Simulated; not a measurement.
# C4H6O3: results and run times by method

C4H6O3 (SMILES COC(O)=CC=O) has 13 atoms, and is taken here as neutral and with spin multiplicity 1. A run at the CCSD(T)/def2-TZVPP level (301 basis functions) took 29 min, on 4 threads of an Arm Neoverse V2.

Neighbour distances: C–O 1.21 to 1.42 Å, C–C 1.35 to 1.44 Å, O–H 0.96 Å, C–H 1.08 to 1.11 Å. Single points, computed with an electronic-structure code. Hardware for each run: 4 threads of an Arm Neoverse V2.

| Method | Basis | Energy (hartree) | Correlation energy (hartree) | HOMO–LUMO gap (eV) | Dipole (D) | Wall time | Notes |
| --- | --- | --- | --- | --- | --- | --- | --- |
| LDA | def2-TZVPP (301 functions) | −378.80229 | – | 3.30 | – | 1.9 s |  |
| BLYP-D4 | def2-TZVPP (301 functions) | −381.76098 | – | 3.47 | – | 3.6 s |  |
| B97M-V | def2-TZVPP (301 functions) | −381.77427 | – | 4.22 | – | 14 s |  |
| r²SCAN-D4 | def2-TZVPP (301 functions) | −381.63915 | – | 3.92 | 6.25 | 7.5 s | also forces |
| HSE06-D4 | def2-TZVPP (301 functions) | −381.39861 | – | 5.30 | – | 5.5 s |  |
| PBE0-D4 | def2-TZVPP (301 functions) | −381.41772 | – | 6.09 | – | 4.8 s |  |
| r²SCANh-D4 | def2-TZVPP (301 functions) | −381.61582 | – | 4.91 | – | 8.0 s |  |
| PBE-QIDH | def2-TZVPP (301 functions) | −381.34892 | – | – | – | 11 s | 7 frozen orbitals |
| MP2 | def2-QZVPP (579 functions) | −381.13900 | −1.43912 | – | – | 48 s | 7 frozen orbitals |
| RPA@PBE | def2-TZVPP (301 functions) | −381.69720 | −2.09864 | – | – | 11 s | 7 frozen orbitals |
| CCSD(T) | def2-TZVPP (301 functions) | −381.10825 | −1.42575 | – | – | 29 min | 7 frozen orbitals |

With matching settings and hardware, PBE-QIDH/def2-TZVPP took about 5.5 times as long as LDA/def2-TZVPP, RPA@PBE/def2-TZVPP about 5.5 times and CCSD(T)/def2-TZVPP about 910 times. No ratio to LDA/def2-TZVPP is drawn for r²SCAN-D4/def2-TZVPP or MP2/def2-QZVPP, since the runs differ in settings.

The CCSD(T)/def2-TZVPP run was launched with `dft run in.yaml --threads 4 --pin off --events-out ev --progress --plain --max-ram 11315MiB`.

Times are wall-clock times, each measured once on a shared host, where other jobs can slow it. The program was a development build of December 2026, and later builds may differ in speed. Unless noted, its times include a search for a lower state from other starts. Results belong to these settings; their convergence is not shown here.
